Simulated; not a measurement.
# C2H5NSi: results and run times by method

C2H5NSi (SMILES C[Si]#CN) has 9 atoms, and is taken here as neutral and with spin multiplicity 1. A run at the CCSD(T)/def2-TZVPP level (205 basis functions) needed 45 s, on 2 threads of an Intel Xeon Platinum 8488C (Sapphire Rapids). Every run below took under a minute.

Neighbour distances: Si–C 1.71 to 1.93 Å, C–N 1.28 Å, N–H 1.01 Å, C–H 1.09 Å. Single points, run with an electronic-structure code. Settings: def2-TZVPP (205 functions). Hardware for each run: 2 threads of an Intel Xeon Platinum 8488C (Sapphire Rapids).
- PBE-D4: 2.4 s; energy −423.12516 hartree
- r²SCAN-D4: 2.7 s; energy −423.32985 hartree
- B3LYP-D4: 2.2 s; energy −423.47220 hartree
- PBE0-D4: 2.6 s; energy −423.15560 hartree, HOMO–LUMO gap 4.84 eV
- ωB97M-V: 6.0 s; energy −423.35328 hartree
- CCSD(T) (8 frozen orbitals): 45 s; energy −422.70221 hartree, correlation energy −0.71168 hartree

At the same numerical settings on the same kind of machine, r²SCAN-D4 took about 1.1 times as long as PBE-D4, ωB97M-V about 2.5 times and CCSD(T) about 18 times.

The CCSD(T) run was launched with `dft run in.yaml --threads 2 --pin off --events-out ev --progress --plain --max-ram 4352MiB`.

Times are wall-clock times, each measured once on a shared host, where other jobs can slow it. The times of the program are those of a development build of December 2026. Unless noted, its times include a search for a lower state from other starts. Results belong to these settings; their convergence is not shown here.
